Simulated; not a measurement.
The cost of calculations on CHGeN

CHGeN has 4 atoms, and is taken here as neutral and with spin multiplicity 1. A run at the CCSDT(Q)/cc-pVTZ level (117 basis functions) took 18 s, on one NVIDIA H100 GPU and 2 threads of an AMD EPYC 7R13 (Zen 3). Every run below took under a minute.

Neighbour distances: Ge–N 1.88 Å, C–N 1.18 Å, Ge–H 1.59 Å. Single points, run with an electronic-structure code.

Method          Basis                    Energy (hartree)  Correlation energy (hartree)  Wall time  Hardware                                            Notes
PBE             cc-pVTZ (117 functions)  −2170.03821       –                             2.3 s      1 thread, AMD EPYC 7R13 (Zen 3)                     unrestricted
r²SCAN          cc-pVTZ (117 functions)  −2170.39837       –                             6.5 s      1 thread, AMD EPYC 7R13 (Zen 3)                     unrestricted
HF              cc-pVTZ (117 functions)  −2168.29671       –                             8.5 s      1 thread, AMD EPYC 7R13 (Zen 3)                     unrestricted
B3LYP           cc-pVTZ (117 functions)  −2170.51935       –                             3.3 s      1 thread, AMD EPYC 7R13 (Zen 3)                     unrestricted
PBE0            cc-pVTZ (117 functions)  −2170.08877       –                             3.8 s      1 thread, AMD EPYC 7R13 (Zen 3)                     unrestricted
ωB97M-V         cc-pVTZ (117 functions)  −2170.33180       –                             14 s       1 thread, AMD EPYC 7R13 (Zen 3)                     unrestricted
B2PLYP          cc-pVTZ (117 functions)  −2169.98823       –                             7.5 s      1 thread, AMD EPYC 7R13 (Zen 3)                     16 frozen orbitals; unrestricted
MP2             6-31G (49 functions)     −2168.28754       −0.44339                      0.87 s     1 thread, Arm Neoverse V2                           no frozen orbitals
RPA@PBE         cc-pVTZ (117 functions)  −2168.94035       −0.68816                      4.5 s      1 thread, AMD EPYC 7R13 (Zen 3)                     16 frozen orbitals; unrestricted
SC-NEVPT2(8,8)  cc-pVDZ (60 functions)   −2168.51431       –                             7.0 s      1 thread, Arm Neoverse V2                           frozen core
CCSD(T)         cc-pVTZ (117 functions)  −2168.75100       −0.45439                      3.9 s      1 thread, AMD EPYC 7R13 (Zen 3)                     16 frozen orbitals
CCSDT(Q)        cc-pVTZ (117 functions)  −2168.75295       −0.45633                      18 s       1 × NVIDIA H100 + 2 threads, AMD EPYC 7R13 (Zen 3)  16 frozen orbitals

No ratio to PBE/cc-pVTZ is drawn for the higher levels, because of different hardware or settings or searches for a lower state. CCSDT(Q)/cc-pVTZ lies 1.95 millihartree below CCSD(T)/cc-pVTZ.

The CCSDT(Q)/cc-pVTZ run was launched with:
    dft run in.yaml --threads 2 --pin off --events-out ev --progress --plain --max-ram 16896MiB --backend cuda --devices 0, --max-vram 18GiB

Times are wall-clock times, each measured once on a shared host, where other jobs can slow it. Other jobs may have used the GPU too. The times of the program are those of a development build of December 2026. Unless noted, its times include a search for a lower state from other starts. Results belong to these settings; their convergence is not shown here.
